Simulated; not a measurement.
# Si49C47 at 3 levels of theory: results, times and hardware

The system is a supercell of composition Si49C47 with a charge of −1 per cell. A run at the HSE06 level (96 atoms, 1×1×1 shifted k mesh) finished in 44 s, on one NVIDIA H100 GPU and 4 threads of an AMD EPYC 7R13 (Zen 3), building on an earlier run. Every run below took under a minute.

Cell: 96 atoms, edges of 10.718, 10.718 and 10.129 Å, angles of 90°, 90° and 120°, 10.50 Å³ per atom. Single points with forces, computed with an electronic-structure code. Settings: spin-polarised; total moment held. Each one ran with one NVIDIA H100 GPU and 4 threads of an AMD EPYC 7R13 (Zen 3).
- PBE (plane waves to 420 eV with PAW; 2×2×2 shifted mesh; started from an earlier run; also populations, field gradients and analysis of states): 19 s; no gap, largest force 0.173 eV/Å, net moment 1.00 μB
- r²SCAN (plane waves to 500 eV with PAW; 1×1×1 shifted mesh): 7.2 s; gap 0.12 eV, largest force 0.137 eV/Å, net moment 1.00 μB
- HSE06 (plane waves to 420 eV with PAW; 1×1×1 shifted mesh; started from an earlier run; also populations, field gradients and analysis of states): 44 s; largest force 0.052 eV/Å

No ratio to PBE is drawn for r²SCAN or HSE06, since the runs differ in settings. At one k point in this cell, the results of HSE06 may be off.

Each time is the wall time of a single run on a host shared with other jobs, which makes it rough. Other jobs may have used the GPU too. The program was a development build of December 2026, and later builds may differ in speed. With spin, its times can include a search for a lower state. Gaps lie between the cell's highest filled and lowest empty level on the k mesh. The results hold for the settings shown, and need not be converged.
